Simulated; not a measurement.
# What PBE and MP2 cost for C2H4B2

C2H4B2 has 8 atoms, and is taken here with a charge of +1 and with spin multiplicity 2. A run at the MP2/def2-QZVPP level (348 basis functions) needed 83 s, on 2 threads of an Arm Neoverse V2. Every run below took under five minutes.

Neighbour distances include: C–C 1.33 Å, B–C 1.49 Å, B–B 1.63 Å, C–H 1.08 Å. Single points, run with an electronic-structure code. Settings: unrestricted. Each run used 2 threads of an Arm Neoverse V2.

| Method | Basis | Energy (hartree) | Correlation energy (hartree) | Wall time | Notes |
| --- | --- | --- | --- | --- | --- |
| PBE-D4 | def2-TZVPP (180 functions) | −127.69874 | – | 20 s |  |
| r²SCAN-D4 | def2-TZVPP (180 functions) | −127.80525 | – | 22 s |  |
| B3LYP-D4 | def2-TZVPP (180 functions) | −127.90709 | – | 15 s |  |
| PBE0-D4 | def2-TZVPP (180 functions) | −127.71821 | – | 12 s |  |
| ωB97M-V | def2-TZVPP (180 functions) | −127.82208 | – | 32 s |  |
| B2PLYP | def2-TZVPP (180 functions) | −127.76229 | – | 19 s | 4 frozen orbitals |
| MP2 | def2-TZVPP (180 functions) | −127.50631 | −0.45896 | 12 s | 4 frozen orbitals |
| MP2 | def2-QZVPP (348 functions) | −127.54158 | −0.48855 | 83 s | 4 frozen orbitals |

No ratio to PBE-D4/def2-TZVPP is drawn for the higher levels, because of different settings or searches for a lower state.

The MP2/def2-QZVPP run was launched with `dft run in.yaml --threads 2 --pin off --events-out ev --progress --plain --max-ram 4352MiB`.

Each time is the wall time of a single run on a shared host, where other jobs can slow it. The program was a development build of December 2026, and later builds may differ in speed. Unless noted, its times include a search for a lower state from other starts. The results hold for the settings shown, and need not be converged.
